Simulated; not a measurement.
# The cost of calculations on Mo18Te35

The system is a supercell of composition Mo18Te35 with a charge of −1 per cell. A run at the HSE06 level (53 atoms, 1×1×1 shifted k mesh) needed 2.2 min, on one NVIDIA H100 GPU and 2 threads of an AMD EPYC 7R13 (Zen 3), building on an earlier run. Every run below took under five minutes.

Cell: 53 atoms, edges of 10.419, 10.419 and 13.773 Å, angles of 90°, 90° and 120°, 24.43 Å³ per atom. Single points with forces, computed with an electronic-structure code. Settings: a 1×1×1 shifted k mesh; spin-polarised; total moment held. Each run used one NVIDIA H100 GPU and 2 threads of an AMD EPYC 7R13 (Zen 3).
- PBE (plane waves to 550 eV with PAW (an earlier set)): 4.6 s; gap 0.14 eV, largest force 0.019 eV/Å, net moment 1.00 μB
- r²SCAN (plane waves to 500 eV with PAW (an earlier set)): 13 s; gap 0.34 eV, largest force 0.355 eV/Å, net moment 1.00 μB
- HSE06 (plane waves to 420 eV with PAW (an earlier set); started from an earlier run; also populations, field gradients and analysis of states): 2.2 min; largest force 0.633 eV/Å

No ratio to PBE is drawn for r²SCAN or HSE06, since the runs differ in settings. At one k point in this cell, the results of HSE06 may be off.

Times are wall-clock times, each measured once on a host shared with other jobs, which makes it rough. Other jobs may have used the GPU too. The program was a development build of December 2026, and later builds may differ in speed. With spin, its times can include a search for a lower state. Gaps lie between the cell's highest filled and lowest empty level on the k mesh. Results belong to these settings; their convergence is not shown here.
